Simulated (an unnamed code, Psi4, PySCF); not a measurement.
# BCl2: results and run times by method

BCl2 has 3 atoms, and is taken here with a charge of +1 and with spin multiplicity 3, which need not be its ground state. A run at the CCSD(T)/def2-QZVPP level (197 basis functions) took 29 s in the unnamed code, on 4 threads of an Intel Xeon 6975P-C (Granite Rapids).

Neighbour distances: B–Cl 1.84 Å. Single points, computed with the unnamed code. Settings: unrestricted.

| Method | Basis | Energy (hartree) | Correlation energy (hartree) | Wall time | Hardware | Notes |
| --- | --- | --- | --- | --- | --- | --- |
| BLYP | def2-QZVPP (197 functions) | −944.88383 | – | 3.9 s | 1 thread, Intel Xeon 6975P-C (Granite Rapids) |  |
| PBE | def2-QZVPP (197 functions) | −944.47719 | – | 3.2 s | 1 thread, Intel Xeon 6975P-C (Granite Rapids) |  |
| B97M-V | def2-QZVPP (197 functions) | −944.64844 | – | 10 s | 1 thread, Intel Xeon 6975P-C (Granite Rapids) |  |
| r²SCAN | def2-QZVPP (197 functions) | −944.81088 | – | 6.5 s | 1 thread, Intel Xeon 6975P-C (Granite Rapids) |  |
| HF | def2-QZVPP (197 functions) | −943.34009 | – | 11 s | 1 thread, Intel Xeon 6975P-C (Granite Rapids) |  |
| B3LYP | def2-QZVPP (197 functions) | −944.91246 | – | 6.0 s | 1 thread, Intel Xeon 6975P-C (Granite Rapids) |  |
| PBE0 | def2-QZVPP (197 functions) | −944.54238 | – | 5.5 s | 1 thread, Intel Xeon 6975P-C (Granite Rapids) |  |
| ωB97M-V | def2-QZVPP (197 functions) | −944.81481 | – | 12 s | 1 thread, Intel Xeon 6975P-C (Granite Rapids) |  |
| B2PLYP | def2-QZVPP (197 functions) | −944.60457 | – | 9.0 s | 1 thread, Intel Xeon 6975P-C (Granite Rapids) | 11 frozen orbitals |
| RPA@PBE | cc-pVDZ (50 functions) | −943.80424 | −0.54479 | 1.3 s | 1 thread, Arm Neoverse V2 | 11 frozen orbitals |
| CCSD(T) | def2-TZVPP (115 functions) | −943.79957 | −0.48625 | 7.5 s | 1 × NVIDIA H100 + 2 threads, AMD EPYC 7R13 (Zen 3) | 11 frozen orbitals |
| CCSD(T) | def2-QZVPP (197 functions) | −943.86606 | −0.52596 | 29 s | 4 threads, Intel Xeon 6975P-C (Granite Rapids) | 11 frozen orbitals |

No ratio to PBE/def2-QZVPP is drawn for the higher levels, because of different hardware or settings or searches for a lower state.

Another geometry was used too. Neighbour distances: B–Cl 1.57 Å. Single points, run with PySCF 2.14.0. Settings: STO-6G (23 functions); unrestricted. Hardware for each run: 1 thread of an Arm Neoverse V1.

| Method | Energy (hartree) | Correlation energy (hartree) | Notes |
| --- | --- | --- | --- |
| PBE | −941.05596 | – |  |
| r²SCAN | −941.46977 | – |  |
| PBE0 | −941.17477 | – |  |
| B2PLYP | −941.10536 | – | 11 frozen orbitals |
| MP2 | −940.11488 | −0.05325 | 11 frozen orbitals |
| CISD | −940.13194 | −0.07031 | 11 frozen orbitals |
| CCSD(T) | −940.13659 | −0.07495 | 11 frozen orbitals |
| CCSDT | −940.13959 | −0.07796 | 11 frozen orbitals |

CCSDT lies 3.00 millihartree below CCSD(T).

Another geometry was used too. Neighbour distances: B–Cl 1.61 Å. Single points, computed with Psi4 1.11. Settings: cc-pVTZ (98 functions); unrestricted.

| Method | Energy (hartree) | Correlation energy (hartree) | Notes |
| --- | --- | --- | --- |
| PBE | −944.39470 | – | also forces |
| r²SCAN | −944.72585 | – |  |
| B3LYP | −944.82964 | – | also forces |
| B2PLYP | −944.50799 | – | 11 frozen orbitals; density fitting for correlation |
| MP2 | −943.67249 | −0.43323 | 11 frozen orbitals |
| MP3 | −943.71056 | −0.47131 | 11 frozen orbitals |
| CCSD(T) | −943.73468 | −0.49542 | 11 frozen orbitals |

MP2 gives 87 % of the correlation energy of CCSD(T).

Neighbour distances: B–Cl 1.57 Å. Single points, computed with the unnamed code. Settings: STO-3G (23 functions); unrestricted. Each one ran with 1 thread of an Arm Neoverse V2.

| Method | Energy (hartree) | Wall time | Notes |
| --- | --- | --- | --- |
| PBE | −933.94203 | 53 s |  |
| full CI | −933.07574 | 5.1 s | 11 frozen orbitals |

No ratio is drawn from the two times, because of searches for a lower state.

The CCSD(T)/def2-QZVPP run was launched with `dft run in.yaml --threads 4 --pin off --events-out ev --progress --plain --max-ram 9574MiB`.

Each time is the wall time of a single run on a host shared with other jobs, which makes it rough. Other jobs may have used the GPU too. The unnamed code was a development build of December 2026, and later builds may differ in speed. Unless noted, its times include a search for a lower state from other starts. Results belong to these settings; their convergence is not shown here.
